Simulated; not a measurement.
# What HF and r²SCAN cost for GaAlSiH3Cl

GaAlSiH3Cl has 7 atoms, and is taken here as neutral and with spin multiplicity 1. A run at the r²SCAN-D4/def2-SVP level (101 basis functions) needed 6.3 s, on 1 thread of an Intel Xeon at 2.5 GHz (Skylake/Cascade Lake). Every run below took under ten seconds.

Neighbour distances include: Ga–Cl 2.46 Å, Ga–Si 2.68 Å, Al–Cl 2.22 Å, Al–Si 2.47 Å. Single points, run with an electronic-structure code. Hardware for each run: 1 thread of an Intel Xeon at 2.5 GHz (Skylake/Cascade Lake).

| Method | Basis | Energy (hartree) | HOMO–LUMO gap (eV) | Wall time | Notes |
| --- | --- | --- | --- | --- | --- |
| r²SCAN-D4 | def2-SVP (101 functions) | −2918.12448 | 1.31 | 6.3 s | no search from other starts |
| HF | STO-3G (48 functions) | −2881.75795 | – | 5.7 s |  |

No cost ratio is given, since the runs differ in settings.

The r²SCAN-D4/def2-SVP run was launched with `dft run input.yaml --threads 1 --pin off --max-ram 2610MiB --events-out events.jsonl --progress --plain --runs-dir runs`.

Times are wall-clock times, each measured once on a shared host, where other jobs can slow it. The program was a development build of December 2026, and later builds may differ in speed. Unless noted, its times include a search for a lower state from other starts. Results belong to these settings; their convergence is not shown here.
